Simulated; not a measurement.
# What PBE and r²SCAN cost for Ta3N2

The system is a crystal of composition Ta3N2. A relaxation of cell and atoms at the r²SCAN level (5 atoms, 6×6×4 k mesh) finished in 49 s, on 1 thread of an Intel Xeon 6975P-C (Granite Rapids). Every run below took under a minute.

Starting cell: 5 atoms, space group P-3m1, edges of 3.597, 3.597 and 5.597 Å, angles of 90°, 90° and 120°, 12.54 Å³ per atom. Relaxations of cell and atoms, computed with an electronic-structure code. Settings: a 6×6×4 k mesh; no spin polarisation. Hardware for each run: 1 thread of an Intel Xeon 6975P-C (Granite Rapids).
- PBE (plane waves to 420 eV with PAW): 17 s; relaxed volume 13.89 Å³/atom, no gap
- r²SCAN (plane waves to 500 eV with PAW): 49 s; relaxed volume 13.79 Å³/atom, no gap

No cost ratio is given, since the runs differ in settings.

The r²SCAN run was launched with `dft run input.yaml --threads 1 --pin off --max-ram 2560MiB --backend cpu --events-out ev --progress --plain --runs-dir out`.

Each time is the wall time of a single run on a shared host, where other jobs can slow it. The times of the program are those of a development build of December 2026. Results belong to these settings; their convergence is not shown here.
